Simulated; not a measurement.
# C2O2: results and run times by method

C2O2 (SMILES [C-]#[O+].[C-]#[O+]) has 4 atoms, and is taken here as neutral and with spin multiplicity 1. A run at the RPA@PBE/def2-TZVPP level (124 basis functions) took 1.4 s, on 2 threads of an Arm Neoverse V1.

Neighbour distances at the start: C–O 1.12 Å. No bond of normal length joins CO and CO, which come within 3.39 Å. Geometry optimisations, computed with an electronic-structure code.

| Method | Basis | Energy (hartree) | Correlation energy (hartree) | Dipole (D) | Wall time | Hardware | Notes |
| --- | --- | --- | --- | --- | --- | --- | --- |
| PBE-D4 | def2-TZVPP (124 functions) | −226.47032 | – | 0.39 | 13 s | 2 threads, Arm Neoverse N1 |  |
| r²SCAN-D4 | def2-TZVPP (124 functions) | −226.59791 | – | 0.32 | 32 s | 2 threads, Arm Neoverse N1 |  |
| B3LYP-D4 | def2-TZVPP (124 functions) | −226.72696 | – | 0.18 | 22 s | 2 threads, Arm Neoverse N1 |  |
| B2PLYP | def2-TZVPP (124 functions) | −226.57787 | – | – | 2.9 min | 2 threads, Arm Neoverse N1 | 4 frozen orbitals |
| MP2 | def2-TZVPP (124 functions) | −226.27812 | −0.71032 | – | 45 s | 2 threads, AMD EPYC 9R45 (Zen 5) | 4 frozen orbitals |
| CCSD(T) | cc-pV(T+d)Z | −226.31174 | −0.75303 | – | 1.8 min | 4 threads, Intel Xeon Platinum 8488C (Sapphire Rapids) | 4 frozen orbitals |

No ratio to PBE-D4/def2-TZVPP is drawn for the higher levels, because of different hardware or settings or possibly different numbers of steps.

Another geometry was used too. Neighbour distances: C–O 1.12 Å. No bond of normal length joins CO and CO, which come within 3.47 Å. Single points, computed with an electronic-structure code. Settings: def2-TZVPP (124 functions). Each one ran with 2 threads of an Arm Neoverse V1.

| Method | Energy (hartree) | Correlation energy (hartree) | HOMO–LUMO gap (eV) | Wall time | Notes |
| --- | --- | --- | --- | --- | --- |
| LDA | −224.93158 | – | 6.42 | 0.80 s |  |
| RPA@PBE | −226.61806 | −1.08426 | – | 1.4 s | 4 frozen orbitals |

No ratio is drawn from the two times, because of a very short run.

The RPA@PBE/def2-TZVPP run was launched with `dft run in.yaml --threads 2 --pin off --events-out ev --progress --plain --max-ram 4352MiB`.

Times are wall-clock times, each measured once on a host shared with other jobs, which makes it rough. The times of the program are those of a development build of December 2026. Unless noted, its times include a search for a lower state from other starts. The results hold for the settings shown, and need not be converged.
